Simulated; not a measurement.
How long does HSE06 take for Zn16Ge16As31?

The system is a supercell of composition Zn16Ge16As31 with a charge of +3 per cell. A run at the HSE06 level (63 atoms, 1×1×1 shifted k mesh) finished in 44 s, on one NVIDIA GB200 GPU and 8 threads of an Arm Neoverse V2. Every run below took under a minute.

Cell: 63 atoms, edges of 11.309, 11.309 and 11.184 Å, angles of 90°, 22.71 Å³ per atom. Single point with forces, populations and analysis of states, run with an electronic-structure code. Settings: plane waves to 420 eV with PAW; a 1×1×1 shifted k mesh; no spin polarisation; symmetry off. HSE06 took 44 s on one NVIDIA GB200 GPU and 8 threads of an Arm Neoverse V2. Result: largest force 0.391 eV/Å.

At one k point in this cell, the results of HSE06 may be off.

Starting cell: 63 atoms, edges of 11.309, 11.309 and 11.184 Å, angles of 90°, 22.71 Å³ per atom. Its atoms' positions may differ from those above. Relaxation of the atoms, computed with an electronic-structure code. Further output: populations. Settings: plane waves to 420 eV with PAW; a 1×1×1 shifted k mesh; no spin polarisation; symmetry off. PBEsol took 6.4 s on one NVIDIA GB200 GPU and 8 threads of an Arm Neoverse V2. Result: gap 0.16 eV.

The HSE06 run was launched with:
    dft run in.yaml --threads 8 --pin off --max-ram 118750MiB --runs-dir r --events-out ev --progress --plain --backend cuda --devices 0, --max-vram 170GiB

Each time is the wall time of a single run on a shared host, where other jobs can slow it. Other jobs may have used the GPU too. The times of the program are those of a development build of December 2026. Gaps lie between the cell's highest filled and lowest empty level on the k mesh. Results belong to these settings; their convergence is not shown here.
